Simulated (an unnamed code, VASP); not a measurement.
NpAs3 at 2 levels of theory: results, times and hardware

The system is a crystal of composition NpAs3. A relaxation at fixed volume at the r²SCAN-D4+U level (4 atoms, 8×8×8 k mesh) finished in 2.0 min in the unnamed code, on 4 threads of an Arm Neoverse V1, building on an earlier run.

Starting cell: 4 atoms, space group Immm, edges of 5.821 Å, angles of 139.8°, 136.2° and 60.9°, 21.79 Å³ per atom. Relaxation at fixed volume, computed with the unnamed code. Further output: populations. Settings: plane waves to 500 eV with PAW; an 8×8×8 k mesh; spin-polarised; started from an earlier run. r²SCAN-D4+U (U = 2 eV on Np) took 2.0 min on 4 threads of an Arm Neoverse V1. Result: no gap, net moment 3.71 μB.

Another cell: 4 atoms, space group I4/mmm, edges of 5.785 Å, angles of 138°, 138° and 60.9°, 21.42 Å³ per atom. Single point with forces, stress, populations and fields on a grid, computed with VASP 6.6.1. Settings: plane waves to 500 eV with PAW (As, Np); a 6×6×6 k mesh; spin-polarised; PBE with 1 MPI rank on an Intel Xeon Platinum 8375C (Ice Lake). Result: no gap, pressure −6.0 GPa, net moment 3.21 μB.

The r²SCAN-D4+U run was launched with:
    dft run input.yaml --threads 4 --pin off --max-ram 6144MiB --backend cpu --events-out ev --progress --plain --runs-dir out

Times are wall-clock times, each measured once on a shared host, where other jobs can slow it. The unnamed code was a development build of December 2026, and later builds may differ in speed. Some runs may not have reached the lowest state. Results belong to these settings; their convergence is not shown here.
